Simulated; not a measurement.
# C3H10HfO4 at 10 levels of theory: results, times and hardware

C3H10HfO4 has 18 atoms, and is taken here as neutral and with spin multiplicity 1. A run at the CCSD(T)/def2-SVP level (173 basis functions) finished in 68 s, on 8 threads of an Intel Xeon Platinum 8375C (Ice Lake).

Neighbour distances: Hf–O 1.94 to 1.96 Å, C–C 1.41 to 1.49 Å, O–H 0.95 Å, C–H 1.09 to 1.34 Å. No bond of normal length joins HfH3O4 and C3H7, which come within 1.31 Å. The geometry comes from a search for a transition state. Single points, run with an electronic-structure code. Settings: core potential. Hardware for each run: 8 threads of an Intel Xeon Platinum 8375C (Ice Lake).

| Method | Basis | Energy (hartree) | Dipole (D) | Wall time | Notes |
| --- | --- | --- | --- | --- | --- |
| LDA | def2-TZVPP | −466.23640 | 1.31 | 3.5 s | also forces |
| PBE-D4 | def2-TZVPP | −469.16982 | 1.30 | 6.0 s | also forces |
| B97M-V | def2-TZVPP | −469.52858 | 1.45 | 14 s | also forces |
| r²SCAN-D4 | def2-TZVPP | −469.42550 | 1.42 | 7.7 s | also forces |
| B3LYP-D4 | def2-TZVPP | −469.66335 | 1.45 | 8.1 s | also forces |
| PBE0-D4 | def2-TZVPP | −469.13730 | 1.45 | 8.8 s | also forces |
| ωB97M-V | def2-TZVPP | −469.37573 | 1.50 | 14 s | also forces |
| PBE-QIDH | def2-TZVPP | −468.99042 | – | 13 s |  |
| MP2 | def2-TZVPP | −468.53032 | – | 10 s |  |
| CCSD(T) | def2-SVP (173 functions) | −467.68308 | – | 68 s |  |

At the same numerical settings on the same kind of machine, r²SCAN-D4/def2-TZVPP took about 1.3 times as long as PBE-D4/def2-TZVPP, and ωB97M-V/def2-TZVPP about 2.4 times. No ratio to PBE-D4/def2-TZVPP is drawn for PBE-QIDH/def2-TZVPP, MP2/def2-TZVPP or CCSD(T)/def2-SVP, since the runs differ in settings.

The CCSD(T)/def2-SVP run was launched with `dft run input.yaml --threads 8 --pin off --max-ram 18432MiB --backend cpu --events-out ev --progress --plain --runs-dir out`.

Times are wall-clock times, each measured once on a host shared with other jobs, which makes it rough. The times of the program are those of a development build of December 2026. Unless noted, its times include a search for a lower state from other starts. The results hold for the settings shown, and need not be converged.
